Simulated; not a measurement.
# What PBE and PBE0 cost for In7N7H20

In7N7H20 has 34 atoms, and is taken here with a charge of −1 and with spin multiplicity 2. A run at the PBE0-D4/def2-TZVP level (687 basis functions) took 16 s, on one NVIDIA H100 GPU and 2 threads of an AMD EPYC 7R13 (Zen 3). Every run below took under a minute.

Neighbour distances: In–N 2.15 to 2.32 Å, In–H 1.74 to 1.75 Å, N–H 1.03 to 1.04 Å. Single points, run with an electronic-structure code. Settings: def2-TZVP (687 functions); unrestricted; no search from other starts; density fitting; core potential. Each run used one NVIDIA H100 GPU and 2 threads of an AMD EPYC 7R13 (Zen 3).

| Method | Energy (hartree) | Wall time | Notes |
| --- | --- | --- | --- |
| PBE-D4 | −1726.21797 | 11 s | started from an earlier run |
| PBE0-D4 | −1726.22347 | 16 s |  |

No ratio is drawn from the two times, since the runs differ in settings. The highest filled level lies above zero in at least one run, where the extra charge is then held only by the finite basis.

The PBE0-D4 run was launched with `dft run in.yaml --threads 2 --pin off --events-out ev --progress --plain --max-ram 32768MiB --backend cuda --devices 0, --max-vram 18GiB`.

Each time is the wall time of a single run on a host shared with other jobs, which makes it rough. Other jobs may have used the GPU too. The program was a development build of December 2026, and later builds may differ in speed. The results hold for the settings shown, and need not be converged.
